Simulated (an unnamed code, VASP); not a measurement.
What r²SCAN cost for SiPSe4

The system is a crystal of composition SiPSe4. A run at the r²SCAN level (6 atoms, 5×5×5 k mesh) needed 2.8 min in the unnamed code, on 1 thread of an AMD EPYC 7R43 (Zen 3), building on an earlier run.

Cell: 6 atoms, space group I222, edges of 5.545, 3.540 and 6.260 Å, angles of 73.6°, 63.7° and 90°, 17.43 Å³ per atom. Single point with forces and stress, computed with VASP 6.6.1. Settings: plane waves to 500 eV with PAW (P, Se, Si); a 5×5×5 k mesh; no spin polarisation; PBE. Result: no gap, pressure 20.1 GPa, largest force 0.022 eV/Å.

Another cell: 6 atoms, space group I222, edges of 5.649, 6.025 and 6.380 Å, angles of 61.8°, 63.7° and 90°, 27.59 Å³ per atom. Single point with forces, stress, bands on a path, DOS, Bader charges, populations and fields on a grid, run with the unnamed code. Settings: plane waves to 500 eV with PAW; a 5×5×5 k mesh; no spin polarisation; started from an earlier run. r²SCAN took 2.8 min on 1 thread of an AMD EPYC 7R43 (Zen 3). Result: no gap, pressure 15.9 GPa, largest force 5.895 eV/Å.

The forces show that the atoms are well away from equilibrium.

The r²SCAN run was launched with:
    dft run input.yaml --threads 1 --pin off --max-ram 2560MiB --backend cpu --events-out ev --progress --plain --runs-dir out

Times are wall-clock times, each measured once on a shared host, where other jobs can slow it. The times of the unnamed code are those of a development build of December 2026. The results hold for the settings shown, and need not be converged.
